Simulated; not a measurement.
# The cost of calculations on CuGa32N32

The system is a supercell of composition CuGa32N32 with a charge of +1 per cell. A run at the HSE06 level (65 atoms, 1×1×1 shifted k mesh) needed 15 s, on one NVIDIA GB200 GPU and 8 threads of an Arm Neoverse V2.

Cell: 65 atoms, edges of 8.996 Å, angles of 90°, 11.20 Å³ per atom. Single point with forces, populations and analysis of states, computed with an electronic-structure code. Settings: plane waves to 420 eV with PAW; a 1×1×1 shifted k mesh; no spin polarisation; symmetry off. HSE06 took 15 s on one NVIDIA GB200 GPU and 8 threads of an Arm Neoverse V2. Result: gap 3.92 eV, largest force 0.090 eV/Å.

Starting cell: 65 atoms, edges of 8.996 Å, angles of 90°, 11.20 Å³ per atom. Its atoms' positions may differ from those above. Relaxation of the atoms, run with an electronic-structure code. Further output: populations. Settings: plane waves to 420 eV with PAW; a 1×1×1 shifted k mesh; no spin polarisation; symmetry off. PBEsol took 5.1 s on one NVIDIA GB200 GPU and 8 threads of an Arm Neoverse V2. Result: gap 2.33 eV.

The HSE06 run was launched with `dft run in.yaml --threads 8 --pin off --max-ram 118750MiB --runs-dir r --events-out ev --progress --plain --backend cuda --devices 0, --max-vram 170GiB`.

Each time is the wall time of a single run on a host shared with other jobs, which makes it rough. Other jobs may have used the GPU too. The times of the program are those of a development build of December 2026. Gaps lie between the cell's highest filled and lowest empty level on the k mesh. The 1×1×1 mesh is coarse, and a denser one would cost more. Results belong to these settings; their convergence is not shown here.
